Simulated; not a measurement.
What PBE and r²SCAN cost for ScPdGe

The system is a crystal of composition ScPdGe. A relaxation of cell and atoms at the r²SCAN level (9 atoms, 6×6×10 k mesh) finished in 54 s, on 4 threads of an Intel Xeon Platinum 8488C (Sapphire Rapids).

Starting cell: 9 atoms, space group P-62m, edges of 6.757, 6.757 and 3.962 Å, angles of 90°, 90° and 120°, 17.41 Å³ per atom. Relaxations of cell and atoms, run with an electronic-structure code. Settings: a 6×6×10 k mesh; no spin polarisation. Each one ran with 4 threads of an Intel Xeon Platinum 8488C (Sapphire Rapids).

Method      Basis        Relaxed volume (Å³/atom)  Gap (eV)  Wall time
PBE-D3(BJ)  PAW, 420 eV  16.75                     none      34 s
PBEsol      PAW, 420 eV  16.69                     none      41 s
r²SCAN      PAW, 500 eV  17.09                     none      54 s

No ratio to PBE-D3(BJ) is drawn for r²SCAN, since the runs differ in settings.

The r²SCAN run was launched with:
    dft run input.yaml --threads 4 --pin off --max-ram 10240MiB --backend cpu --events-out ev --progress --plain --runs-dir out

Each time is the wall time of a single run on a shared host, where other jobs can slow it. The program was a development build of December 2026, and later builds may differ in speed. The results hold for the settings shown, and need not be converged.
